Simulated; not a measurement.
# How long does CCSD(T) take for Ta4?

Ta4 has 4 atoms, and is taken here as neutral and with spin multiplicity 1. A run at the CCSD(T)/def2-TZVP level (160 basis functions) needed 3.0 min, on 4 threads of an Arm Neoverse V1, building on an earlier run.

Neighbour distances: Ta–Ta 2.57 Å. Single points, computed with an electronic-structure code. Settings: def2-TZVP (160 functions); no search from other starts; core potential; started from an earlier run. Hardware for each run: 4 threads of an Arm Neoverse V1.

| Method | Energy (hartree) | Correlation energy (hartree) | HOMO–LUMO gap (eV) | Wall time | Notes |
| --- | --- | --- | --- | --- | --- |
| PBE-D4 | −228.06317 | – | 1.00 | 2.3 s |  |
| r²SCAN-D4 | −227.97531 | – | 1.16 | 9.5 s |  |
| CAM-B3LYP-D4 | −227.55698 | – | 4.19 | 4.9 s |  |
| PBE0-D4 | −227.80847 | – | 2.35 | 3.5 s |  |
| ωB97M-V | −227.40475 | – | 5.62 | 68 s |  |
| B2PLYP | −227.46594 | – | – | 7.0 s | no frozen orbitals |
| RPA@PBE | −227.11630 | −2.10158 | – | 7.0 s | no frozen orbitals |
| CCSD(T) | −226.71401 | −1.61009 | – | 3.0 min | no frozen orbitals |

No ratio to PBE-D4 is drawn for the higher levels, because of a start from an earlier run. The T1 diagnostic reaches 0.067, so coupled cluster is less dependable here than usual.

The CCSD(T) run was launched with `dft run in.yaml --threads 4 --pin off --events-out ev --progress --plain --max-ram 3916MiB`.

Each time is the wall time of a single run on a host shared with other jobs, which makes it rough. The program was a development build of December 2026, and later builds may differ in speed. The results hold for the settings shown, and need not be converged.
